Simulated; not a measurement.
# The cost of calculations on Bi

The system is a crystal of composition Bi. A run at the r²SCAN level (4 atoms, 4×1×4 k mesh) needed 2.8 min, on 1 thread of an Intel Xeon at 2.5 GHz (Skylake/Cascade Lake). Every run below took under ten minutes.

Starting cell: 4 atoms, space group Pmna, edges of 4.583, 43.761 and 4.738 Å, angles of 90°, 237.59 Å³ per atom. Relaxation of cell and atoms, run with an electronic-structure code. Settings: plane waves to 420 eV with PAW; an 8×1×8 k mesh; no spin polarisation. PBEsol took 6.5 min on 1 thread of an Intel Xeon Platinum 8488C (Sapphire Rapids). Result: relaxed volume 240.67 Å³/atom, gap 0.33 eV.

Another cell: 4 atoms, space group Pmna, edges of 4.085, 43.280 and 5.756 Å, angles of 90°, 254.45 Å³ per atom. Single point with forces and stress, computed with an electronic-structure code. Settings: plane waves to 500 eV with PAW; a 4×1×4 k mesh; no spin polarisation. r²SCAN took 2.8 min on 1 thread of an Intel Xeon at 2.5 GHz (Skylake/Cascade Lake). Result: gap 0.98 eV, pressure 1.9 GPa, largest force 3.214 eV/Å.

The forces show that the atoms are well away from equilibrium.

The r²SCAN run was launched with `dft run input.yaml --threads 1 --pin off --max-ram 2560MiB --backend cpu --events-out ev --progress --plain --runs-dir out`.

Times are wall-clock times, each measured once on a host shared with other jobs, which makes it rough. The program was a development build of December 2026, and later builds may differ in speed. Gaps are read on the k mesh, which can miss the band edges. Results belong to these settings; their convergence is not shown here.
